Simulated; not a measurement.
# Timings for CH3BFSn: HF and r²SCAN

CH3BFSn (SMILES F[B][CH][SnH2]) has 7 atoms, and is taken here as neutral and with spin multiplicity 2. A run at the r²SCAN-D4/def2-SVP level (83 basis functions) needed 2.9 s, on 2 threads of an Arm Neoverse V2.

Neighbour distances include: Sn–C 2.23 Å, B–F 1.28 Å, B–C 1.38 Å, Sn–H 1.79 to 1.80 Å. Single points, run with an electronic-structure code. Settings: unrestricted. Hardware for each run: 2 threads of an Arm Neoverse V2.
- r²SCAN-D4 (def2-SVP, 83 functions; no search from other starts; core potential): 2.9 s; energy −378.71226 hartree
- HF (STO-3G, 45 functions): 1.2 s; energy −6124.77952 hartree

No cost ratio is given, since the runs differ in settings.

The r²SCAN-D4/def2-SVP run was launched with `dft run input.yaml --threads 2 --pin off --max-ram 4350MiB --events-out events.jsonl --progress --plain --runs-dir runs`.

Times are wall-clock times, each measured once on a shared host, where other jobs can slow it. The program was a development build of December 2026, and later builds may differ in speed. Unless noted, its times include a search for a lower state from other starts. The results hold for the settings shown, and need not be converged.
